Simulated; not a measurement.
The cost of calculations on GaSnH5Te2O

GaSnH5Te2O (SMILES [SnH3][O][Ga]([TeH])[TeH]) has 10 atoms, and is taken here as neutral and with spin multiplicity 1. A run at the CCSD(T)/def2-TZVPP level (299 basis functions) needed 16 s, on one NVIDIA H100 GPU and 2 threads of an AMD EPYC 7R13 (Zen 3). Every run below took under a minute.

Neighbour distances include: Ga–Te 2.52 to 2.53 Å, Sn–O 1.96 Å, Ga–O 1.77 Å, Te–H 1.66 Å. Single points, computed with an electronic-structure code. Settings: core potential. Each one ran with one NVIDIA H100 GPU and 2 threads of an AMD EPYC 7R13 (Zen 3).

Method     Basis                       Energy (hartree)  Correlation energy (hartree)  HOMO–LUMO gap (eV)  Dipole (D)  Wall time  Notes
LDA        def2-TZVPP (299 functions)  −2748.85923       –                             3.17                –           1.7 s
revPBE-D4  def2-TZVPP (299 functions)  −2753.55595       –                             3.32                –           1.7 s
B97M-V     def2-TZVPP (299 functions)  −2753.15809       –                             3.73                –           2.5 s
r²SCAN-D4  def2-TZVPP (299 functions)  −2753.81335       –                             3.74                1.13        2.3 s      also forces
HSE06-D4   def2-TZVPP (299 functions)  −2753.25651       –                             4.33                –           2.3 s
PBE0-D4    def2-TZVPP (299 functions)  −2753.26618       –                             5.07                –           2.2 s
ωB97X-V    def2-TZVPP (299 functions)  −2753.31251       –                             9.11                –           2.7 s
PBE-QIDH   def2-TZVPP (299 functions)  −2752.39042       –                             –                   –           4.0 s      22 frozen orbitals
MP2        def2-QZVPP (542 functions)  −2751.08936       −2.52711                      –                   –           7.0 s      22 frozen orbitals
RPA@PBE    def2-TZVPP (299 functions)  −2750.80573       −2.39292                      –                   –           3.0 s      22 frozen orbitals
CCSD(T)    def2-TZVPP (299 functions)  −2750.25159       −1.73874                      –                   –           16 s       22 frozen orbitals

No ratio to LDA/def2-TZVPP is drawn for the higher levels, because of different settings or a GPU on a shared host.

The CCSD(T)/def2-TZVPP run was launched with:
    dft run in.yaml --threads 2 --pin off --events-out ev --progress --plain --max-ram 20480MiB --backend cuda --devices 0, --max-vram 18GiB

Each time is the wall time of a single run on a shared host, where other jobs can slow it. Other jobs may have used the GPU too. The times of the program are those of a development build of December 2026. Unless noted, its times include a search for a lower state from other starts. The results hold for the settings shown, and need not be converged.
